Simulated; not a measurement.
# How long does r²SCAN take for CH4AlBNa?

CH4AlBNa has 8 atoms, and is taken here as neutral and with spin multiplicity 2. A run at the r²SCAN-D4/def2-SVP level (81 basis functions) finished in 6.3 s, on 1 thread of an Arm Neoverse V1. Every run below took under ten seconds.

Neighbour distances include: Na–Al 3.12 Å, Al–C 2.19 Å, Al–B 2.00 Å, Na–B 2.36 Å. Single points, run with an electronic-structure code. Settings: unrestricted. Each run used 1 thread of an Arm Neoverse V1.
- r²SCAN-D4 (def2-SVP, 81 functions; no search from other starts): 6.3 s; energy −469.69891 hartree
- HF (STO-3G, 32 functions): 0.55 s; energy −462.79182 hartree

No ratio is drawn from the two times, since the runs differ in settings. ⟨S²⟩ of the unrestricted determinant reaches 1.09, against 0.75 for a pure spin state.

The r²SCAN-D4/def2-SVP run was launched with `dft run input.yaml --threads 1 --pin off --max-ram 2610MiB --events-out events.jsonl --progress --plain --runs-dir runs`.

Each time is the wall time of a single run on a host shared with other jobs, which makes it rough. The times of the program are those of a development build of December 2026. Unless noted, its times include a search for a lower state from other starts. The results hold for the settings shown, and need not be converged.
